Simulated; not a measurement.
# How long does CCSD take for BSiH5SO2?

BSiH5SO2 (SMILES OB(O)S[SiH3]) has 10 atoms, and is taken here as neutral and with spin multiplicity 3, which need not be its ground state. A run at the CCSD/def2-TZVP level (197 basis functions) finished in 3.1 min, on 4 threads of an Arm Neoverse V1.

Neighbour distances include: Si–S 2.25 Å, B–S 1.84 Å, B–O 1.30 to 1.37 Å, Si–H 1.51 to 1.64 Å. The geometry need not be a minimum. Single point, computed with an electronic-structure code. Settings: def2-TZVP (197 functions); restricted open-shell. CCSD (13 frozen orbitals) took 3.1 min on 4 threads of an Arm Neoverse V1. Result: energy −864.69443 hartree, correlation energy −0.89452 hartree.

Another geometry was used too. Neighbour distances include: Si–S 2.35 Å, B–S 1.71 Å, B–O 1.56 to 1.59 Å, Si–H 1.34 to 1.77 Å. No bond of normal length joins BSiH4SO2 and H, which come within 1.86 Å. The geometry need not be a minimum. Single point with forces, computed with an electronic-structure code. Settings: pcseg-2 (228 functions); unrestricted; no search from other starts. RPBE-D4 took 4.4 s on 4 threads of an Arm Neoverse V1. Result: energy −865.91105 hartree, dipole 2.75 D.

The CCSD/def2-TZVP run was launched with `dft run in.yaml --threads 4 --pin off --events-out ev --progress --plain --max-ram 10444MiB`.

Times are wall-clock times, each measured once on a shared host, where other jobs can slow it. The times of the program are those of a development build of December 2026. Unless noted, its times include a search for a lower state from other starts. The results hold for the settings shown, and need not be converged.
